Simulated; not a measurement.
# Timings for C2HNaP2: r²SCAN, CCSD(T) and more

C2HNaP2 has 6 atoms, and is taken here as neutral and with spin multiplicity 1. A run at the CCSD(T)/def2-SVP level (84 basis functions) took 19 s, on 1 thread of an Intel Xeon at 2.5 GHz (Skylake/Cascade Lake). Every run below took under a minute.

Neighbour distances include: Na–P 2.88 to 2.95 Å, C–P 1.65 to 1.69 Å, Na–C 2.48 to 2.82 Å, C–C 1.32 Å. Single points, computed with an electronic-structure code. Each one ran with 1 thread of an Intel Xeon at 2.5 GHz (Skylake/Cascade Lake).
- MP2 (def2-TZVPP, 192 functions; 13 frozen orbitals): 23 s; energy −920.38208 hartree, correlation energy −0.77119 hartree
- CCSD(T) (def2-SVP, 84 functions; 13 frozen orbitals): 19 s; energy −919.78162 hartree, correlation energy −0.55166 hartree

No ratio is drawn from the two times, since the runs differ in settings.

Another geometry was used too. Neighbour distances include: Na–P 2.75 to 2.93 Å, C–P 1.61 to 1.66 Å, Na–C 2.37 to 2.77 Å, C–C 1.30 Å. Single point, run with an electronic-structure code. Settings: def2-SVP (84 functions); no search from other starts. r²SCAN-D4 took 5.7 s on 1 thread of an Intel Xeon at 2.5 GHz (Skylake/Cascade Lake). Result: energy −921.29592 hartree.

The CCSD(T)/def2-SVP run was launched with `dft run input.yaml --threads 1 --pin off --max-ram 2610MiB --events-out events.jsonl --progress --plain --runs-dir runs`.

Each time is the wall time of a single run on a host shared with other jobs, which makes it rough. The times of the program are those of a development build of December 2026. Unless noted, its times include a search for a lower state from other starts. The results hold for the settings shown, and need not be converged.
